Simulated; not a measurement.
What PBE and CCSD(T) cost for C4H7FSi

C4H7FSi (SMILES CC1(F)C=C1[SiH3]) has 13 atoms, and is taken here as neutral and with spin multiplicity 1. A run at the CCSD(T)/def2-TZVPP level (295 basis functions) needed 7.9 min, on 4 threads of an Intel Xeon at 2.6 GHz. Every run below took under ten minutes.

Neighbour distances include: Si–C 1.84 Å, C–F 1.39 Å, C–C 1.31 to 1.50 Å, Si–H 1.48 to 1.49 Å. Single points, computed with an electronic-structure code. Each one ran with 4 threads of an Intel Xeon at 2.6 GHz.

Method     Basis                       Energy (hartree)  Correlation energy (hartree)  HOMO–LUMO gap (eV)  Dipole (D)  Wall time  Notes
PBE-D4     def2-TZVPP (295 functions)  −545.55366        –                             4.62                1.85        3.8 s      also forces
r²SCAN-D4  def2-TZVPP (295 functions)  −545.84010        –                             5.06                1.93        6.0 s      also forces
PBE0-D4    def2-TZVPP (295 functions)  −545.60024        –                             6.99                –           4.8 s
ωB97M-V    def2-TZVPP (295 functions)  −545.87907        –                             11.33               2.01        13 s       also forces
ωB97X-V    def2-TZVPP (295 functions)  −545.88012        –                             11.57               –           9.5 s
B2PLYP     def2-TZVPP (295 functions)  −545.68120        –                             –                   –           7.5 s      10 frozen orbitals
MP2        def2-QZVPP (565 functions)  −545.06155        −1.09305                      –                   –           31 s       10 frozen orbitals
CCSD(T)    def2-TZVPP (295 functions)  −545.05533        −1.10696                      –                   –           7.9 min    10 frozen orbitals

With matching settings and hardware, r²SCAN-D4/def2-TZVPP took about 1.6 times as long as PBE-D4/def2-TZVPP, and ωB97M-V/def2-TZVPP about 3.5 times. No ratio to PBE-D4/def2-TZVPP is drawn for the other higher levels, since the runs differ in settings.

The CCSD(T)/def2-TZVPP run was launched with:
    dft run in.yaml --threads 4 --pin off --events-out ev --progress --plain --max-ram 10444MiB

Times are wall-clock times, each measured once on a host shared with other jobs, which makes it rough. The times of the program are those of a development build of December 2026. Unless noted, its times include a search for a lower state from other starts. Results belong to these settings; their convergence is not shown here.
